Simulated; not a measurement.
# What r²SCAN and CCSD(T) cost for C5H8FNO

C5H8FNO (SMILES CC(F)C(=O)C=CN) has 16 atoms, and is taken here as neutral and with spin multiplicity 1. A run at the CCSD(T)/def2-SVP level (152 basis functions) took 2.2 min, on 2 threads of an Arm Neoverse V1. Every run below took under five minutes.

Neighbour distances include: C–F 1.38 Å, C–O 1.22 Å, C–N 1.34 Å, C–C 1.36 to 1.53 Å. Single points, computed with an electronic-structure code. Each one ran with 2 threads of an Arm Neoverse V1.
- MP2 (def2-TZVPP, 360 functions; 8 frozen orbitals): 25 s; energy −424.40921 hartree, correlation energy −1.50003 hartree
- CCSD(T) (def2-SVP, 152 functions; 8 frozen orbitals): 2.2 min; energy −423.71307 hartree, correlation energy −1.29697 hartree

No ratio is drawn from the two times, since the runs differ in settings.

Another geometry was used too. Neighbour distances include: C–F 1.38 Å, C–O 1.23 Å, C–N 1.33 Å, C–C 1.36 to 1.53 Å. Single point, run with an electronic-structure code. Settings: def2-SVP (152 functions); no search from other starts. r²SCAN-D4 took 5.4 s on 2 threads of an Arm Neoverse V1. Result: energy −424.62238 hartree, HOMO–LUMO gap 3.82 eV.

The CCSD(T)/def2-SVP run was launched with `dft run input.yaml --threads 2 --pin off --max-ram 5220MiB --events-out events.jsonl --progress --plain --runs-dir runs`.

Times are wall-clock times, each measured once on a shared host, where other jobs can slow it. The program was a development build of December 2026, and later builds may differ in speed. Unless noted, its times include a search for a lower state from other starts. Results belong to these settings; their convergence is not shown here.
